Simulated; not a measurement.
# The cost of calculations on B64N63H

The system is a supercell of composition B64N63H with a charge of +2 per cell. A run at the HSE06 level (128 atoms, 1×1×1 shifted k mesh) needed 16 s, on one NVIDIA H100 GPU and 4 threads of an AMD EPYC 7R13 (Zen 3), building on an earlier run. Every run below took under a minute.

Cell: 128 atoms, edges of 10.251 Å, angles of 60°, 5.95 Å³ per atom. Single points with forces, computed with an electronic-structure code. Settings: no spin polarisation. Each one ran with one NVIDIA H100 GPU and 4 threads of an AMD EPYC 7R13 (Zen 3).
- PBE (plane waves to 420 eV with PAW (an earlier set); 2×2×2 shifted mesh; started from an earlier run; also populations and analysis of states): 6.6 s; gap 3.65 eV, largest force 0.082 eV/Å
- r²SCAN (plane waves to 500 eV with PAW (an earlier set); 1×1×1 shifted mesh): 1.9 s; gap 4.44 eV, largest force 0.132 eV/Å
- HSE06 (plane waves to 420 eV with PAW (an earlier set); 1×1×1 shifted mesh; started from an earlier run; also populations and analysis of states): 16 s; gap 5.33 eV, largest force 0.230 eV/Å

No ratio to PBE is drawn for r²SCAN or HSE06, since the runs differ in settings.

Times are wall-clock times, each measured once on a host shared with other jobs, which makes it rough. Other jobs may have used the GPU too. The program was a development build of December 2026, and later builds may differ in speed. Gaps lie between the cell's highest filled and lowest empty level on the k mesh. The 1×1×1 mesh is coarse, and a denser one would cost more. Results belong to these settings; their convergence is not shown here.
